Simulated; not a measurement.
# What r²SCAN and CCSD(T) cost for CH11BSi3

CH11BSi3 (SMILES B[SiH2][SiH2][SiH2]C) has 16 atoms, and is taken here as neutral and with spin multiplicity 1. A run at the CCSD(T)/def2-SVP level (137 basis functions) finished in 21 s, on 2 threads of an Intel Xeon Platinum 8259CL (Cascade Lake).

Neighbour distances include: Si–Si 2.36 to 2.39 Å, Si–C 1.89 Å, B–Si 1.96 Å, Si–H 1.51 Å. Single points, computed with an electronic-structure code. Each one ran with 2 threads of an Intel Xeon Platinum 8259CL (Cascade Lake).

| Method | Basis | Energy (hartree) | Correlation energy (hartree) | Wall time | Notes |
| --- | --- | --- | --- | --- | --- |
| MP2 | def2-TZVPP (342 functions) | −936.43542 | −0.66438 | 18 s | 17 frozen orbitals |
| CCSD(T) | def2-SVP (137 functions) | −936.04253 | −0.64869 | 21 s | 17 frozen orbitals |

No ratio is drawn from the two times, since the runs differ in settings.

Another geometry was used too. Neighbour distances include: Si–Si 2.32 to 2.35 Å, Si–C 1.90 Å, B–Si 1.93 Å, Si–H 1.47 to 1.48 Å. Single point, computed with an electronic-structure code. Settings: def2-SVP (137 functions); no search from other starts. r²SCAN-D4 took 3.3 s on 2 threads of an Intel Xeon Platinum 8259CL (Cascade Lake). Result: energy −937.55708 hartree, HOMO–LUMO gap 3.86 eV.

The CCSD(T)/def2-SVP run was launched with `dft run input.yaml --threads 2 --pin off --max-ram 5220MiB --events-out events.jsonl --progress --plain --runs-dir runs`.

Each time is the wall time of a single run on a shared host, where other jobs can slow it. The program was a development build of December 2026, and later builds may differ in speed. Unless noted, its times include a search for a lower state from other starts. Results belong to these settings; their convergence is not shown here.
